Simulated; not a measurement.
# How long does r²SCAN take for NaPS3?

The system is a crystal of composition NaPS3. A run at the r²SCAN level (20 atoms, 4×4×3 k mesh) needed 3.0 min, on 1 thread of an Arm Neoverse V1.

Cell: 20 atoms, space group P2_1/m, edges of 6.740, 7.891 and 9.133 Å, angles of 90°, 90.2° and 90°, 24.28 Å³ per atom. Single points with forces and stress, computed with an electronic-structure code. Settings: no spin polarisation.
- PBE (plane waves to 420 eV with PAW; 4×2×2 mesh): 9.6 s on 4 threads of an Arm Neoverse V1; gap 1.98 eV, pressure 0.3 GPa, largest force 0.090 eV/Å
- r²SCAN (plane waves to 500 eV with PAW; 4×4×3 mesh; also populations and field gradients): 3.0 min on 1 thread of an Arm Neoverse V1; gap 2.31 eV, pressure −1.2 GPa, largest force 0.344 eV/Å

No ratio is drawn from the two times, since the runs differ in hardware and settings.

The r²SCAN run was launched with `dft run input.yaml --threads 1 --pin off --max-ram 2560MiB --backend cpu --events-out ev --progress --plain --runs-dir out`.

Each time is the wall time of a single run on a host shared with other jobs, which makes it rough. The times of the program are those of a development build of December 2026. Gaps are read on the k mesh, which can miss the band edges. The results hold for the settings shown, and need not be converged.
